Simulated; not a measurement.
What PBE and PBE0 cost for C2H2GeN2

C2H2GeN2 has 7 atoms, and is taken here with a charge of −1 and with spin multiplicity 2. A run at the PBE0-D4/def2-TZVPD level (220 basis functions) finished in 42 s, on 2 threads of an Arm Neoverse V2, building on an earlier run.

Neighbour distances: Ge–C 1.92 Å, C–N 1.16 Å, Ge–H 1.52 Å. Single points, computed with an electronic-structure code. Settings: def2-TZVPD (220 functions); unrestricted; no search from other starts; started from an earlier run. Each run used 2 threads of an Arm Neoverse V2.

Method     Energy (hartree)  Wall time
PBE-D4     −2263.41598       14 s
r²SCAN-D4  −2263.83069       42 s
PBE0-D4    −2263.45848       42 s

No ratio to PBE-D4 is drawn for r²SCAN-D4 or PBE0-D4, because of a start from an earlier run. The highest filled level lies above zero in at least one run, where the extra charge is then held only by the finite basis.

The PBE0-D4 run was launched with:
    dft run in.yaml --threads 2 --pin off --events-out ev --progress --plain --max-ram 4352MiB

Each time is the wall time of a single run on a host shared with other jobs, which makes it rough. The times of the program are those of a development build of December 2026. Results belong to these settings; their convergence is not shown here.
